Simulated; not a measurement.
Ga13N13H30 at 2 levels of theory: results, times and hardware

Ga13N13H30 has 56 atoms, and is taken here as neutral and with spin multiplicity 3, which need not be its ground state. A run at the PBE0-D4/def2-TZVP level (1207 basis functions) needed 55 s, on one NVIDIA H100 GPU and 11 threads of an AMD EPYC 7R13 (Zen 3).

Neighbour distances: Ga–N 1.90 to 2.02 Å, Ga–H 1.56 to 1.58 Å, N–H 1.02 to 1.03 Å. Single points, computed with an electronic-structure code. Settings: def2-TZVP (1207 functions); unrestricted; no search from other starts; density fitting. Hardware for each run: one NVIDIA H100 GPU and 11 threads of an AMD EPYC 7R13 (Zen 3).

Method   Energy (hartree)  Wall time  Notes
PBE-D4   −25749.40857      18 s       started from an earlier run
PBE0-D4  −25749.95003      55 s

No ratio is drawn from the two times, since the runs differ in settings.

The PBE0-D4 run was launched with:
    dft run in.yaml --threads 11 --pin off --events-out ev --progress --plain --max-ram 110592MiB --backend cuda --devices 0, --max-vram 75GiB

Each time is the wall time of a single run on a host shared with other jobs, which makes it rough. The times of the program are those of a development build of December 2026. Results belong to these settings; their convergence is not shown here.
